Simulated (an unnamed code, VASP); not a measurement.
# What PBE and HSE06 cost for Zn4S3O

The system is a crystal of composition Zn4S3O. A run at the HSE06 level (8 atoms, 4×4×4 k mesh) finished in 36 s in the unnamed code, on one NVIDIA H100 GPU and 2 threads of an AMD EPYC 7R13 (Zen 3).

Cell: 8 atoms, space group P-43m, edges of 5.178 Å, angles of 90°, 17.35 Å³ per atom. Single points with forces, stress and bands on a path, computed with the unnamed code. Settings: no spin polarisation.
- PBE (plane waves to 420 eV with PAW; 6×6×6 mesh): 11 s on 2 threads of an AMD EPYC 7R13 (Zen 3); gap 1.10 eV, pressure 2.9 GPa, largest force 0.091 eV/Å
- r²SCAN (plane waves to 500 eV with PAW; 6×6×6 mesh): 11 s on 2 threads of an AMD EPYC 7R13 (Zen 3); gap 1.54 eV, pressure 0.0 GPa, largest force 0.002 eV/Å
- HSE06 (plane waves to 420 eV with PAW; 4×4×4 mesh): 36 s on one NVIDIA H100 GPU and 2 threads of an AMD EPYC 7R13 (Zen 3); gap 2.29 eV, pressure 1.6 GPa, largest force 0.051 eV/Å
- PBE0 (plane waves to 420 eV with PAW; 4×4×4 mesh; also fields on a grid): 34 s on one NVIDIA H100 GPU and 2 threads of an AMD EPYC 7R13 (Zen 3); gap 2.96 eV, pressure 1.4 GPa, largest force 0.044 eV/Å

No ratio to PBE is drawn for r²SCAN, HSE06 or PBE0, since the runs differ in hardware or settings.

Starting cell: 8 atoms, space group P-43m, edges of 5.236 Å, angles of 90°, 17.94 Å³ per atom. Relaxation of cell and atoms, computed with VASP 6.6.1. Settings: plane waves to 660 eV with PAW (O, S, Zn); a 4×4×4 k mesh; no spin polarisation; r²SCAN with 1 MPI rank on an Intel Xeon. Result: relaxed volume 17.36 Å³/atom, gap 1.55 eV.

r²SCAN includes a first relaxation with PBE.

Each step of the r²SCAN (VASP) run was launched with `mpirun -np 1 vasp_std > vasp.out`.

Each time is the wall time of a single run on a host shared with other jobs, which makes it rough. Other jobs may have used the GPU too. The unnamed code was a development build of December 2026, and later builds may differ in speed. Gaps are read on the k mesh, which can miss the band edges. The results hold for the settings shown, and need not be converged.
